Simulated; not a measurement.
# The cost of calculations on CuSi4

CuSi4 has 5 atoms, and is taken here with a charge of +1 and with spin multiplicity 1. A run at the CCSD(T)/def2-TZVPP level (232 basis functions) finished in 83 s, on 4 threads of an Arm Neoverse V2, building on an earlier run. Every run below took under five minutes.

Neighbour distances: Cu–Si 2.26 to 2.30 Å, Si–Si 2.16 to 2.70 Å. Single points, computed with an electronic-structure code. Settings: no search from other starts; started from an earlier run. Each one ran with 4 threads of an Arm Neoverse V2.

| Method | Basis | Energy (hartree) | Correlation energy (hartree) | HOMO–LUMO gap (eV) | Wall time | Notes |
| --- | --- | --- | --- | --- | --- | --- |
| BLYP-D4 | def2-TZVP (193 functions) | −2798.27056 | – | 0.51 | 2.4 s |  |
| PBE-D4 | def2-TZVP (193 functions) | −2797.32219 | – | 0.52 | 2.5 s | also forces |
| r²SCAN-D4 | def2-TZVP (193 functions) | −2797.99577 | – | 0.71 | 6.0 s |  |
| BHLYP-D4 | def2-TZVP (193 functions) | −2798.04647 | – | 3.71 | 4.2 s |  |
| PBE0-D4 | def2-TZVP (193 functions) | −2797.38832 | – | 2.09 | 4.5 s |  |
| r²SCANh-D4 | def2-TZVP (193 functions) | −2797.95829 | – | 1.30 | 6.5 s |  |
| MP2 | def2-TZVP (193 functions) | −2795.09392 | −0.83270 | – | 4.4 s | 29 frozen orbitals |
| CCSD(T) | def2-TZVPP (232 functions) | −2795.19924 | −0.93717 | – | 83 s | 29 frozen orbitals |

No ratio to PBE-D4/def2-TZVP is drawn for the higher levels, since the runs differ in settings.

The CCSD(T)/def2-TZVPP run was launched with `dft run in.yaml --threads 4 --pin off --events-out ev --progress --plain --max-ram 4787MiB`.

Times are wall-clock times, each measured once on a host shared with other jobs, which makes it rough. The times of the program are those of a development build of December 2026. The results hold for the settings shown, and need not be converged.
